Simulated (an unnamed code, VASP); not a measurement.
# How long does r²SCAN take for CdSnAs2?

The system is a crystal of composition CdSnAs2. A relaxation of cell and atoms at the r²SCAN+rVV10 level (8 atoms, 6×6×2 k mesh) needed 31 s in the unnamed code, on 4 threads of an Intel Xeon 6975P-C (Granite Rapids).

Starting cell: 8 atoms, space group P6_3/mmc, edges of 4.024, 4.024 and 12.929 Å, angles of 90°, 90° and 120°, 22.66 Å³ per atom. Relaxation of cell and atoms, computed with the unnamed code. Settings: plane waves to 500 eV with PAW; a 6×6×2 k mesh; no spin polarisation. r²SCAN+rVV10 took 31 s on 4 threads of an Intel Xeon 6975P-C (Granite Rapids). Result: relaxed volume 22.88 Å³/atom, no gap.

Starting cell: 8 atoms, space group P1, edges of 3.979, 3.991 and 12.955 Å, angles of 89.3°, 90.3° and 120.2°, 22.22 Å³ per atom. Relaxation of cell and atoms, run with VASP 6.6.1. Settings: plane waves to 500 eV with PAW (As, Cd, Sn_d); a 6×6×2 k mesh; no spin polarisation; PBEsol. Result: relaxed volume 22.73 Å³/atom, no gap.

The r²SCAN+rVV10 run was launched with `dft run input.yaml --threads 4 --pin off --max-ram 4608MiB --backend cpu --events-out ev --progress --plain --runs-dir out`.

Each time is the wall time of a single run on a host shared with other jobs, which makes it rough. The unnamed code was a development build of December 2026, and later builds may differ in speed. The results hold for the settings shown, and need not be converged.
